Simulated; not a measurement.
What HF and r²SCAN cost for CClGeMg

CClGeMg (SMILES [C][Ge]1[Mg][Cl]->1) has 4 atoms, and is taken here as neutral and with spin multiplicity 2. A run at the r²SCAN-D4/def2-SVP level (82 basis functions) finished in 4.8 s, on 2 threads of an Intel Xeon at 2.7 GHz. Every run below took under ten seconds.

Neighbour distances: Ge–Cl 2.48 Å, Mg–Ge 2.49 Å, Ge–C 1.77 Å, Mg–Cl 2.50 Å. Single points, computed with an electronic-structure code. Settings: unrestricted. Hardware for each run: 2 threads of an Intel Xeon at 2.7 GHz.

Method     Basis                    Energy (hartree)  Wall time  Notes
r²SCAN-D4  def2-SVP (82 functions)  −2774.64345       4.8 s      no search from other starts
HF         STO-3G (41 functions)    −2740.68928       2.9 s

No ratio is drawn from the two times, since the runs differ in settings. ⟨S²⟩ of the unrestricted determinant reaches 2.57, against 0.75 for a pure spin state.

The r²SCAN-D4/def2-SVP run was launched with:
    dft run input.yaml --threads 2 --pin off --max-ram 4350MiB --events-out events.jsonl --progress --plain --runs-dir runs

Each time is the wall time of a single run on a shared host, where other jobs can slow it. The program was a development build of December 2026, and later builds may differ in speed. Unless noted, its times include a search for a lower state from other starts. The results hold for the settings shown, and need not be converged.
